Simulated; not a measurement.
# PNHO: results and run times by method

PNHO has 4 atoms, and is taken here with a charge of +1 and with spin multiplicity 3, which need not be its ground state. A run at the B2PLYP/def2-QZVPP level (214 basis functions) finished in 40 s, on 1 thread of an Arm Neoverse V2.

Neighbour distances: P–O 1.47 Å, P–N 1.55 Å, N–H 1.02 Å. Single points, computed with an electronic-structure code. Settings: def2-QZVPP (214 functions); unrestricted. Hardware for each run: 1 thread of an Arm Neoverse V2.

| Method | Energy (hartree) | Wall time | Notes |
| --- | --- | --- | --- |
| BLYP | −471.57471 | 14 s |  |
| PBE | −471.28725 | 13 s |  |
| B97M-V | −471.45089 | 49 s |  |
| r²SCAN | −471.48816 | 30 s |  |
| HF | −470.31651 | 51 s |  |
| B3LYP | −471.58998 | 19 s |  |
| PBE0 | −471.29708 | 19 s |  |
| ωB97M-V | −471.51071 | 56 s |  |
| B2PLYP | −471.37316 | 40 s | 7 frozen orbitals |

No ratio to PBE is drawn for the higher levels, because of searches for a lower state. ⟨S²⟩ of the unrestricted determinant reaches 2.27, against 2.00 for a pure spin state.

The B2PLYP run was launched with `dft run in.yaml --threads 1 --pin off --events-out ev --progress --plain --max-ram 2393MiB`.

Times are wall-clock times, each measured once on a host shared with other jobs, which makes it rough. The times of the program are those of a development build of December 2026. Unless noted, its times include a search for a lower state from other starts. The results hold for the settings shown, and need not be converged.
